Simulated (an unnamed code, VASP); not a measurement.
# CSb2 at 2 levels of theory: results, times and hardware

The system is a crystal of composition CSb2. A relaxation of cell and atoms at the r²SCAN level (3 atoms, 12×12×4 k mesh) finished in 5.4 min in the unnamed code, on 1 thread of an Intel Xeon at 2.5 GHz (Skylake/Cascade Lake).

Starting cell: 3 atoms, space group P-3m1, edges of 2.792, 2.792 and 4.436 Å, angles of 90°, 90° and 120°, 9.98 Å³ per atom. Relaxation of cell and atoms, computed with the unnamed code. Settings: plane waves to 500 eV with PAW; a 12×12×4 k mesh; no spin polarisation. r²SCAN took 5.4 min on 1 thread of an Intel Xeon at 2.5 GHz (Skylake/Cascade Lake). Result: relaxed volume 20.51 Å³/atom, no gap.

Starting cell: 3 atoms, space group P-3m1, edges of 3.356, 3.356 and 6.011 Å, angles of 90°, 90° and 120°, 19.55 Å³ per atom. Relaxation of cell and atoms, run with VASP 6.6.1. Settings: plane waves to 600 eV with PAW (C, Sb); an 18×18×8 k mesh; no spin polarisation; PBE. Result: relaxed volume 20.21 Å³/atom, no gap.

The r²SCAN run was launched with `dft run input.yaml --threads 1 --pin off --max-ram 2560MiB --backend cpu --events-out ev --progress --plain --runs-dir out`.

Times are wall-clock times, each measured once on a shared host, where other jobs can slow it. The times of the unnamed code are those of a development build of December 2026. Results belong to these settings; their convergence is not shown here.
